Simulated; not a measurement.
# What PBE and CCSD(T) cost for AlAsH4O2

AlAsH4O2 has 8 atoms, and is taken here as neutral and with spin multiplicity 1. A run at the CCSD(T)/def2-TZVPP level (208 basis functions) took 45 s, on 8 threads of an Arm Neoverse V1.

Neighbour distances: Al–As 2.41 Å, Al–O 1.69 Å, As–H 1.52 Å, O–H 0.96 Å. The geometry need not be a minimum. Single points, run with an electronic-structure code. Hardware for each run: 8 threads of an Arm Neoverse V1.

| Method | Basis | Energy (hartree) | Correlation energy (hartree) | HOMO–LUMO gap (eV) | Wall time | Notes |
| --- | --- | --- | --- | --- | --- | --- |
| LDA | def2-TZVPP (208 functions) | −2625.93872 | – | – | 0.65 s |  |
| PBE-D4 | def2-TZVPP (208 functions) | −2630.74102 | – | – | 0.95 s |  |
| B97M-V | def2-TZVPP (208 functions) | −2630.85225 | – | – | 3.8 s |  |
| r²SCAN-D4 | def2-TZVPP (208 functions) | −2631.26647 | – | – | 2.1 s |  |
| B3LYP-D4 | def2-TZVPP (208 functions) | −2631.45076 | – | – | 1.2 s |  |
| PBE0-D4 | def2-TZVPP (208 functions) | −2630.82784 | – | 6.91 | 1.4 s |  |
| ωB97M-V | def2-TZVPP (208 functions) | −2631.18213 | – | – | 4.0 s |  |
| PBE-QIDH | def2-TZVPP (208 functions) | −2630.39619 | – | – | 2.3 s | 16 frozen orbitals |
| MP2 | def2-QZVPP (393 functions) | −2629.61311 | −1.16402 | – | 7.5 s | 16 frozen orbitals |
| RPA@PBE | def2-TZVPP (208 functions) | −2629.62468 | −1.29428 | – | 2.5 s | 16 frozen orbitals |
| CCSD(T) | def2-TZVPP (208 functions) | −2629.27098 | −0.88198 | – | 45 s | 16 frozen orbitals |

On like hardware and at like settings, PBE-QIDH/def2-TZVPP took about 0.61 times as long as B97M-V/def2-TZVPP, RPA@PBE/def2-TZVPP about 0.65 times and CCSD(T)/def2-TZVPP about 12 times. A ratio under one can come from fewer iterations or a quieter host. No ratio to B97M-V/def2-TZVPP is drawn for MP2/def2-QZVPP, since the runs differ in settings.

The CCSD(T)/def2-TZVPP run was launched with `dft run in.yaml --threads 8 --pin off --events-out ev --progress --plain --max-ram 19148MiB`.

Each time is the wall time of a single run on a host shared with other jobs, which makes it rough. The program was a development build of December 2026, and later builds may differ in speed. Unless noted, its times include a search for a lower state from other starts. The results hold for the settings shown, and need not be converged.
